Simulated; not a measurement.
The cost of calculations on CH2F3OSi

CH2F3OSi (SMILES FC(F)(F)O[SiH2]) has 8 atoms, and is taken here as neutral and with spin multiplicity 2. A run at the RPA@PBE/def2-TZVPP level (225 basis functions) finished in 8.5 s, on 2 threads of an AMD EPYC 7R13 (Zen 3). Every run below took under a minute.

Neighbour distances: Si–O 1.68 Å, C–F 1.33 to 1.34 Å, C–O 1.33 Å, Si–H 1.48 to 1.49 Å. Single points, computed with an electronic-structure code. Settings: unrestricted.

Method      Basis                       Energy (hartree)  Correlation energy (hartree)  Dipole (D)  Wall time  Hardware                                            Notes
BLYP-D4     def2-TZVPP (225 functions)  −703.71045        –                             –           3.7 s      2 threads, AMD EPYC 7R13 (Zen 3)
revPBE-D4   def2-TZVPP (225 functions)  −703.56301        –                             –           3.7 s      2 threads, AMD EPYC 7R13 (Zen 3)
B97M-V      def2-TZVPP (225 functions)  −703.54013        –                             –           13 s       2 threads, AMD EPYC 7R13 (Zen 3)
r²SCAN-D4   def2-TZVPP (225 functions)  −703.54897        –                             1.91        9.0 s      2 threads, AMD EPYC 7R13 (Zen 3)                    also forces
HSE06-D4    def2-TZVPP (225 functions)  −703.20061        –                             –           6.5 s      2 threads, AMD EPYC 7R13 (Zen 3)
PBE0-D4     def2-TZVPP (225 functions)  −703.22435        –                             –           6.5 s      2 threads, AMD EPYC 7R13 (Zen 3)
r²SCANh-D4  def2-TZVPP (225 functions)  −703.52428        –                             –           11 s       2 threads, AMD EPYC 7R13 (Zen 3)
B2PLYP      def2-TZVPP (225 functions)  −703.38979        –                             –           9.5 s      2 threads, AMD EPYC 7R13 (Zen 3)                    10 frozen orbitals
MP2         def2-TZVPP (225 functions)  −702.58505        −1.22614                      –           6.0 s      2 threads, AMD EPYC 7R13 (Zen 3)                    10 frozen orbitals
MP2         def2-QZVPP (415 functions)  −702.72223        −1.33612                      –           6.5 s      1 × NVIDIA H100 + 2 threads, AMD EPYC 7R13 (Zen 3)  10 frozen orbitals
RPA@PBE     def2-TZVPP (225 functions)  −703.16445        −1.89009                      –           8.5 s      2 threads, AMD EPYC 7R13 (Zen 3)                    10 frozen orbitals

No ratio to BLYP-D4/def2-TZVPP is drawn for the higher levels, because of different hardware or settings or searches for a lower state.

The RPA@PBE/def2-TZVPP run was launched with:
    dft run in.yaml --threads 2 --pin off --events-out ev --progress --plain --max-ram 20480MiB --backend cpu

Times are wall-clock times, each measured once on a host shared with other jobs, which makes it rough. Other jobs may have used the GPU too. The times of the program are those of a development build of December 2026. Unless noted, its times include a search for a lower state from other starts. Results belong to these settings; their convergence is not shown here.
